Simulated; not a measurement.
# The cost of calculations on HfH2O2I2

HfH2O2I2 has 7 atoms, and is taken here as neutral and with spin multiplicity 3, which need not be its ground state. A run at the PBE0/def2-TZVPD level (259 basis functions) needed 88 s, on 2 threads of an Arm Neoverse V1. Every run below took under five minutes.

Neighbour distances: Hf–I 2.73 Å, Hf–O 1.90 Å, O–H 0.96 Å. Single point, computed with an electronic-structure code. Settings: def2-TZVPD (259 functions); unrestricted; core potential. PBE0 took 88 s on 2 threads of an Arm Neoverse V1. Result: energy −795.13656 hartree.

Another geometry was used too. Neighbour distances: Hf–I 2.72 Å, Hf–O 1.86 Å, O–H 0.96 Å. Single point, run with an electronic-structure code. Settings: def2-SVP (122 functions); unrestricted; no search from other starts; core potential. r²SCAN-D4 took 11 s on 2 threads of an Arm Neoverse V1. Result: energy −795.24012 hartree.

The PBE0/def2-TZVPD run was launched with `dft run input.yaml --threads 2 --pin off --max-ram 5220MiB --events-out events.jsonl --progress --plain --runs-dir runs`.

Each time is the wall time of a single run on a shared host, where other jobs can slow it. The times of the program are those of a development build of December 2026. Unless noted, its times include a search for a lower state from other starts. The results hold for the settings shown, and need not be converged.
